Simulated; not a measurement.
# GeN2H at 11 levels of theory: results, times and hardware

GeN2H has 4 atoms, and is taken here as neutral and with spin multiplicity 4, which need not be its ground state. A run at the CCSDT(Q)/cc-pVDZ level (60 basis functions) took 1.8 min, on 1 thread of an Arm Neoverse V1. Every run below took under five minutes.

Neighbour distances: Ge–N 2.06 Å, N–N 1.10 Å, Ge–H 1.59 Å. Single points, computed with an electronic-structure code. Settings: cc-pVDZ (60 functions); unrestricted. Hardware for each run: 1 thread of an Arm Neoverse V1.

| Method | Energy (hartree) | Correlation energy (hartree) | Dipole (D) | Wall time | Notes |
| --- | --- | --- | --- | --- | --- |
| PBE | −2186.47218 | – | – | 7.5 s |  |
| revPBE | −2186.72627 | – | – | 7.5 s |  |
| r²SCAN | −2186.83978 | – | 0.60 | 20 s | also forces |
| HF | −2184.68064 | – | – | 4.5 s |  |
| B3LYP | −2186.94427 | – | – | 3.5 s |  |
| CAM-B3LYP | −2186.96454 | – | – | 4.5 s |  |
| ωB97M-V | −2186.75048 | – | 0.38 | 19 s | also forces |
| B2PLYP | −2186.38383 | – | – | 8.5 s | 16 frozen orbitals |
| RPA@PBE | −2185.22743 | −0.59725 | – | 8.0 s | 16 frozen orbitals |
| CCSD(T) | −2185.07902 | −0.39838 | – | 30 s | 16 frozen orbitals; also forces |
| CCSDT(Q) | −2185.08195 | −0.40130 | – | 1.8 min | 16 frozen orbitals |

No ratio to PBE is drawn for the higher levels, because of different settings or searches for a lower state. CCSDT(Q) lies 2.93 millihartree below CCSD(T).

The CCSDT(Q) run was launched with `dft run in.yaml --threads 1 --pin off --events-out ev --progress --plain --max-ram 2393MiB`.

Times are wall-clock times, each measured once on a host shared with other jobs, which makes it rough. The times of the program are those of a development build of December 2026. Unless noted, its times include a search for a lower state from other starts. Results belong to these settings; their convergence is not shown here.
